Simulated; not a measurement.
# How long does HSE06 take for Sr8Zr8O23?

The system is a supercell of composition Sr8Zr8O23 with a charge of +1 per cell. A run at the HSE06 level (39 atoms, 1×1×1 shifted k mesh) finished in 11 s, on one NVIDIA GB200 GPU and 8 threads of an Arm Neoverse V2. Every run below took under a minute.

Cell: 39 atoms, edges of 8.260 Å, angles of 90°, 14.45 Å³ per atom. Single point with forces, populations and analysis of states, run with an electronic-structure code. Settings: plane waves to 420 eV with PAW; a 1×1×1 shifted k mesh; spin-polarised; symmetry off. HSE06 took 11 s on one NVIDIA GB200 GPU and 8 threads of an Arm Neoverse V2. Result: gap 2.14 eV, largest force 0.099 eV/Å, net moment 1.00 μB.

Starting cell: 39 atoms, edges of 8.260 Å, angles of 90°, 14.45 Å³ per atom. Its atoms' positions may differ from those above. Relaxation of the atoms, computed with an electronic-structure code. Further output: populations. Settings: plane waves to 420 eV with PAW; a 1×1×1 shifted k mesh; spin-polarised; symmetry off. PBEsol took 6.5 s on one NVIDIA GB200 GPU and 8 threads of an Arm Neoverse V2. Result: gap 1.23 eV, net moment 1.00 μB.

The HSE06 run was launched with `dft run in.yaml --threads 8 --pin off --max-ram 118750MiB --runs-dir r --events-out ev --progress --plain --backend cuda --devices 0, --max-vram 170GiB`.

Times are wall-clock times, each measured once on a host shared with other jobs, which makes it rough. Other jobs may have used the GPU too. The times of the program are those of a development build of December 2026. With spin, its times can include a search for a lower state. Gaps lie between the cell's highest filled and lowest empty level on the k mesh. The 1×1×1 mesh is coarse, and a denser one would cost more. The results hold for the settings shown, and need not be converged.
